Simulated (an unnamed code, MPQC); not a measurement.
# CH3K at 2 levels of theory: results, times and hardware

CH3K has 5 atoms, and is taken here with a charge of −1 and with spin multiplicity 2. A run at the PBE0/def2-TZVPD level (100 basis functions) finished in 5.7 s in the unnamed code, on 1 thread of an Intel Xeon at 2.5 GHz (Skylake/Cascade Lake). Every run below took under a minute.

Neighbour distances: K–C 2.66 Å, C–H 1.10 Å. Single point, run with the unnamed code. Settings: def2-TZVPD (100 functions); unrestricted; no search from other starts. PBE0 took 5.7 s on 1 thread of an Intel Xeon at 2.5 GHz (Skylake/Cascade Lake). Result: energy −639.59202 hartree.

Another geometry was used too. Neighbour distances: K–C 2.68 Å, C–H 1.10 Å. Single point, computed with MPQC 2.3.1. Settings: def2-SVPD (71 functions); unrestricted; started from an earlier run. HF took 33 s on 1 thread of an Arm Neoverse V1. Result: energy −638.61489 hartree.

The PBE0/def2-TZVPD run was launched with `dft run input.yaml --threads 1 --pin off --max-ram 2610MiB --events-out events.jsonl --progress --plain --runs-dir runs`.

Each time is the wall time of a single run on a shared host, where other jobs can slow it. The times of the unnamed code are those of a development build of December 2026. Results belong to these settings; their convergence is not shown here.
